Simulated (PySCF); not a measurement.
# Timings for NaHS: PBE, CCSDT and more

NaHS has 3 atoms, and is taken here with a charge of +1 and with spin multiplicity 2. A run at the CCSDT/STO-3G level (19 basis functions) took 1.8 s in PySCF, on 1 thread of an Arm Neoverse V2. Every run below took under ten seconds.

Neighbour distances: Na–S 2.48 Å, S–H 1.34 Å. Single points, computed with PySCF 2.14.0. Settings: STO-3G (19 functions); unrestricted. Each one ran with 1 thread of an Arm Neoverse V2.

| Method | Energy (hartree) | Correlation energy (hartree) | Wall time | Notes |
| --- | --- | --- | --- | --- |
| PBE | −554.18550 | – | 2.3 s |  |
| SVWN5 | −552.21185 | – | 1.5 s |  |
| r²SCAN | −554.45764 | – | 3.6 s |  |
| B3LYP | −554.50348 | – | 2.5 s |  |
| M06-2X | −554.52476 | – | 4.5 s |  |
| PBE0 | −554.27903 | – | 2.3 s |  |
| B2PLYP | −554.25275 | – | 2.6 s | 6 frozen orbitals |
| MP2 | −553.59096 | −0.05541 | 0.66 s | 6 frozen orbitals |
| CISD | −553.59900 | −0.06344 | 0.70 s | 6 frozen orbitals |
| CCSD(T) | −553.60193 | −0.06637 | 0.74 s | 6 frozen orbitals |
| CCSDT | −553.60194 | −0.06638 | 1.8 s | 6 frozen orbitals |

On like hardware and at like settings, M06-2X took about 1.2 times as long as r²SCAN. No ratio to r²SCAN is drawn for the other higher levels, because of a very short run.

The CCSDT run was launched with `OMP_NUM_THREADS=1 python calc.py`.

Each time is the wall time of a single run on a host shared with other jobs, which makes it rough. The results hold for the settings shown, and need not be converged.
